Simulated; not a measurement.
# The cost of calculations on CH3BMg

CH3BMg (SMILES B[CH][Mg]) has 6 atoms, and is taken here as neutral and with spin multiplicity 3, which need not be its ground state. A run at the r²SCAN-D4/def2-SVP level (61 basis functions) finished in 1.6 s, on 2 threads of an Arm Neoverse V1.

Neighbour distances: Mg–C 2.18 Å, B–C 1.46 Å, C–H 1.09 Å, B–H 1.19 to 1.20 Å. Single points, computed with an electronic-structure code. Settings: unrestricted. Hardware for each run: 2 threads of an Arm Neoverse V1.
- r²SCAN-D4 (def2-SVP, 61 functions; no search from other starts): 1.6 s; energy −264.53849 hartree
- HF (STO-3G, 22 functions): 0.10 s; energy −260.50086 hartree

No ratio is drawn from the two times, since the runs differ in settings.

The r²SCAN-D4/def2-SVP run was launched with `dft run input.yaml --threads 2 --pin off --max-ram 4350MiB --events-out events.jsonl --progress --plain --runs-dir runs`.

Each time is the wall time of a single run on a shared host, where other jobs can slow it. The times of the program are those of a development build of December 2026. Unless noted, its times include a search for a lower state from other starts. Results belong to these settings; their convergence is not shown here.
